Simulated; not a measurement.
# ZnAl: results and run times by method

ZnAl has 2 atoms, and is taken here as neutral and with spin multiplicity 2. A run at the B3LYP-D4/def2-QZVPP level (170 basis functions) finished in 12 s, on 4 threads of an Arm Neoverse V1. Every run below took under a minute.

No bond of normal length joins Al and Zn, which come within 3.10 Å. Single points, run with an electronic-structure code. Settings: def2-QZVPP (170 functions); unrestricted. Each one ran with 4 threads of an Arm Neoverse V1.
- PBE-D4: 8.3 s; energy −2021.42462 hartree
- r²SCAN-D4: 19 s; energy −2021.76672 hartree
- B3LYP-D4: 12 s; energy −2021.90217 hartree
- PBE0-D4: 12 s; energy −2021.45583 hartree

No ratio to PBE-D4 is drawn for r²SCAN-D4, B3LYP-D4 or PBE0-D4, because of searches for a lower state.

The B3LYP-D4 run was launched with `dft run input.yaml --threads 4 --pin off --max-ram 10240MiB --backend cpu --events-out ev --progress --plain --runs-dir out`.

Each time is the wall time of a single run on a host shared with other jobs, which makes it rough. The program was a development build of December 2026, and later builds may differ in speed. Unless noted, its times include a search for a lower state from other starts. The results hold for the settings shown, and need not be converged.
